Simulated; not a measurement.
# The cost of calculations on Sc3Ga13N16

The system is a periodic cell of composition Sc3Ga13N16. A run at the r²SCAN level (96 atoms, 1×1×1 shifted k mesh) took 8.8 s, on one NVIDIA H100 GPU and 4 threads of an AMD EPYC 7R13 (Zen 3).

Cell: 96 atoms, edges of 9.710, 11.255 and 10.423 Å, angles of 90°, 11.87 Å³ per atom. Single point with forces, populations and analysis of states, computed with an electronic-structure code. Settings: plane waves to 500 eV with PAW; a 1×1×1 shifted k mesh; no spin polarisation; symmetry off. r²SCAN took 8.8 s on one NVIDIA H100 GPU and 4 threads of an AMD EPYC 7R13 (Zen 3). Result: gap 3.59 eV, largest force 0.162 eV/Å.

Starting cell: 96 atoms, space group P1, edges of 9.838, 11.360 and 10.093 Å, angles of 90°, 11.75 Å³ per atom. Relaxation of the atoms and part of the cell, run with an electronic-structure code. Further output: populations. Settings: plane waves to 420 eV with PAW; a 1×1×1 shifted k mesh; no spin polarisation; symmetry off. PBEsol took 20 s on one NVIDIA H100 GPU and 4 threads of an AMD EPYC 7R13 (Zen 3). Result: relaxed volume 11.87 Å³/atom, gap 3.12 eV.

The r²SCAN run was launched with `dft run in.yaml --threads 4 --pin off --max-ram 61750MiB --runs-dir r --events-out ev --progress --plain --backend cuda --devices 0, --max-vram 37GiB`.

Times are wall-clock times, each measured once on a shared host, where other jobs can slow it. Other jobs may have used the GPU too. The times of the program are those of a development build of December 2026. Gaps are read on the k mesh, which can miss the band edges. Results belong to these settings; their convergence is not shown here.
